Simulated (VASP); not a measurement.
# The cost of calculations on Li8S3O

The system is a periodic cell of composition Li8S3O. A run at the PBE0 level (24 atoms, 2×2×2 shifted k mesh) needed 14 min in VASP, on one NVIDIA H100 GPU and 4 MPI ranks on an AMD EPYC 7R13 (Zen 3).

Cell: 24 atoms, edges of 10.905, 5.452 and 5.452 Å, angles of 90°, 13.51 Å³ per atom. Single points with forces and stress, computed with VASP 6.6.1. Settings: a 2×2×2 shifted k mesh; no spin polarisation.

| Method | Basis | Gap (eV) | Pressure (GPa) | Largest force (eV/Å) | Wall time | Hardware | Notes |
| --- | --- | --- | --- | --- | --- | --- | --- |
| PBEsol | PAW (Li_sv, O, S), 750 eV | 4.13 | 0.4 | 1.113 | 2.7 min | 1 MPI rank, Intel Xeon (Emerald Rapids) |  |
| r²SCAN | PAW (Li_sv, O, S), 830 eV | 4.73 | 0.8 | 1.182 | 13 min | 1 MPI rank, Intel Xeon (Emerald Rapids) |  |
| PBE0 | PAW (Li_sv, O, S), 650 eV | 6.24 | 0.4 | 1.172 | 14 min | 1 × NVIDIA H100 + 4 MPI ranks, AMD EPYC 7R13 (Zen 3) | PRECFOCK = Fast |

No ratio to PBEsol is drawn for r²SCAN or PBE0, since the runs differ in hardware or settings. The forces show that the atoms are well away from equilibrium. The times of r²SCAN and PBE0 include a first step with PBE, which took 3.2 min and 2.7 min. A busy host probably lengthened the run of PBE0.

Each step of the PBE0 run was launched with `mpirun -np 4 vasp_std > vasp.out`.

Times are wall-clock times, each measured once on a shared host, where other jobs can slow it. Other jobs may have used the GPU too. Gaps are read on the k mesh, which can miss the band edges. The results hold for the settings shown, and need not be converged.
